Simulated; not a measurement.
# Timings for SiH2Cl: PBE, B3LYP and more

SiH2Cl has 4 atoms, and is taken here with a charge of −1 and with spin multiplicity 1. A run at the B3LYP-D4/def2-TZVPPD level (133 basis functions) took 1.6 s, on 2 threads of an Intel Xeon Platinum 8175M (Skylake). Every run below took under ten seconds.

Neighbour distances: Si–Cl 2.08 Å, Si–H 1.54 Å. No bond of normal length joins SiHCl and H, which come within 2.38 Å. Single points, computed with an electronic-structure code. Settings: def2-TZVPPD (133 functions). Hardware for each run: 2 threads of an Intel Xeon Platinum 8175M (Skylake).

| Method | Energy (hartree) | HOMO–LUMO gap (eV) | Wall time |
| --- | --- | --- | --- |
| PBE-D4 | −750.51935 | – | 1.4 s |
| r²SCAN-D4 | −750.78740 | – | 1.9 s |
| B3LYP-D4 | −750.89420 | – | 1.6 s |
| PBE0-D4 | −750.56712 | 1.64 | 1.4 s |
| ωB97M-V | −750.78230 | – | 4.0 s |

On like hardware and at like settings, r²SCAN-D4 took about 1.4 times as long as PBE-D4, and ωB97M-V about 2.9 times. The highest filled level lies above zero in at least one run, where the extra charge is then held only by the finite basis.

The B3LYP-D4 run was launched with `dft run in.yaml --threads 2 --pin off --events-out ev --progress --plain --max-ram 4352MiB`.

Each time is the wall time of a single run on a host shared with other jobs, which makes it rough. The program was a development build of December 2026, and later builds may differ in speed. Unless noted, its times include a search for a lower state from other starts. Results belong to these settings; their convergence is not shown here.
